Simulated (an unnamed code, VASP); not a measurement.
# LiCo at 2 levels of theory: results, times and hardware

The system is a crystal of composition LiCo. A relaxation of cell and atoms at the r²SCAN level (2 atoms, 14×14×14 k mesh) took 14 min in VASP, with 1 MPI rank on an Intel Xeon Platinum 8488C (Sapphire Rapids).

Starting cell: 2 atoms, space group Pm-3m, edges of 2.812 Å, angles of 90°, 11.12 Å³ per atom. Relaxation of cell and atoms, run with VASP 6.6.1. Further output: populations. Settings: plane waves to 830 eV with PAW (Co, Li_sv); a 14×14×14 k mesh; spin-polarised. r²SCAN took 14 min with 1 MPI rank on an Intel Xeon Platinum 8488C (Sapphire Rapids). Result: relaxed volume 11.56 Å³/atom, no gap, net moment 1.72 μB.

The time of r²SCAN includes a first relaxation with PBE, which took 1.7 min. A busy host probably lengthened the run of r²SCAN.

Starting cell: 2 atoms, space group Pm-3m, edges of 2.805 Å, angles of 90°, 11.03 Å³ per atom. Relaxation of cell and atoms, computed with the unnamed code. Further output: populations. Settings: plane waves to 420 eV with PAW; a 16×16×16 k mesh; spin-polarised; PBEsol. Result: relaxed volume 10.74 Å³/atom, no gap, net moment 1.40 μB.

Each step of the r²SCAN run was launched with `mpirun -np 1 vasp_std > vasp.out`.

Each time is the wall time of a single run on a shared host, where other jobs can slow it. The results hold for the settings shown, and need not be converged.
